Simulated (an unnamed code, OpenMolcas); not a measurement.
What PBE0 cost for SiNH5O

SiNH5O has 8 atoms, and is taken here with a charge of −1 and with spin multiplicity 2. A run at the PBE0/def2-TZVPD level (165 basis functions) needed 12 s in the unnamed code, on 1 thread of an Arm Neoverse V1.

Neighbour distances include: Si–O 1.67 Å, Si–N 1.71 Å, Si–H 1.49 to 1.50 Å, O–H 0.96 Å. Single point, computed with the unnamed code. Settings: def2-TZVPD (165 functions); unrestricted; no search from other starts. PBE0 took 12 s on 1 thread of an Arm Neoverse V1. Result: energy −422.31265 hartree.

Another geometry was used too. Neighbour distances include: Si–O 1.64 Å, Si–N 1.72 Å, Si–H 1.46 Å, O–H 0.95 Å. Single point with forces, computed with OpenMolcas 26.06. Settings: 6-311++G(2d,2p) (139 functions); unrestricted; RICD fitting; HF. Result: energy −421.24656 hartree.

The highest filled level lies above zero in at least one run, where the extra charge is then held only by the finite basis.

The PBE0/def2-TZVPD run was launched with:
    dft run input.yaml --threads 1 --pin off --max-ram 2610MiB --events-out events.jsonl --progress --plain --runs-dir runs

Each time is the wall time of a single run on a host shared with other jobs, which makes it rough. The unnamed code was a development build of December 2026, and later builds may differ in speed. Results belong to these settings; their convergence is not shown here.
